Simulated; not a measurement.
# How long does CCSD(T) take for InH5SeO3?

InH5SeO3 has 10 atoms, and is taken here as neutral and with spin multiplicity 1. A run at the CCSD(T)/def2-SVP level (125 basis functions) took 42 s, on 2 threads of an Arm Neoverse V2.

Neighbour distances: In–Se 2.52 Å, In–O 2.00 to 2.34 Å, Se–H 1.47 Å, O–H 0.96 to 0.99 Å. Single points, computed with an electronic-structure code. Settings: core potential. Each run used 2 threads of an Arm Neoverse V2.

| Method | Basis | Energy (hartree) | Correlation energy (hartree) | HOMO–LUMO gap (eV) | Dipole (D) | Wall time | Notes |
| --- | --- | --- | --- | --- | --- | --- | --- |
| PBE0 | def2-SVPD (182 functions) | −2819.48541 | – | 5.60 | 1.54 | 9.0 s | also forces |
| MP2 | def2-TZVPP (261 functions) | −2818.06537 | −1.31679 | – | – | 11 s | 16 frozen orbitals |
| CCSD(T) | def2-SVP (125 functions) | −2817.11191 | −0.96257 | – | – | 42 s | 16 frozen orbitals |

No ratio to PBE0/def2-SVPD is drawn for MP2/def2-TZVPP or CCSD(T)/def2-SVP, since the runs differ in settings.

The CCSD(T)/def2-SVP run was launched with `dft run input.yaml --threads 2 --pin off --max-ram 5220MiB --events-out events.jsonl --progress --plain --runs-dir runs`.

Times are wall-clock times, each measured once on a shared host, where other jobs can slow it. The program was a development build of December 2026, and later builds may differ in speed. Unless noted, its times include a search for a lower state from other starts. Results belong to these settings; their convergence is not shown here.
